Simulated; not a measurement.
Timings for Ta23AlO59: PBEsol, HSE06 and more

The system is a supercell of composition Ta23AlO59. A run at the HSE06 level (83 atoms, 1×1×1 k mesh) took 47 s, on one NVIDIA H100 GPU and 5 threads of an AMD EPYC 7R13 (Zen 3), building on an earlier run. Every run below took under a minute.

Cell: 83 atoms, edges of 13.272, 13.272 and 10.709 Å, angles of 90°, 90° and 50.9°, 17.63 Å³ per atom. Single points with forces, computed with an electronic-structure code. Settings: no spin polarisation. Each run used one NVIDIA H100 GPU and 5 threads of an AMD EPYC 7R13 (Zen 3).

Method  Basis                         k mesh         Gap (eV)  Largest force (eV/Å)  Wall time  Notes
PBEsol  PAW (an earlier set), 420 eV  2×2×2 shifted  2.97      0.077                 24 s       started from an earlier run; also populations and analysis of states
r²SCAN  PAW (an earlier set), 500 eV  1×1×1          3.35      0.147                 12 s
HSE06   PAW (an earlier set), 420 eV  1×1×1          4.38      0.315                 47 s       started from an earlier run; also populations and analysis of states

No ratio to PBEsol is drawn for r²SCAN or HSE06, since the runs differ in settings. A busy host probably lengthened the run of r²SCAN.

Times are wall-clock times, each measured once on a shared host, where other jobs can slow it. Other jobs may have used the GPU too. The times of the program are those of a development build of December 2026. Gaps lie between the cell's highest filled and lowest empty level on the k mesh. The results hold for the settings shown, and need not be converged.
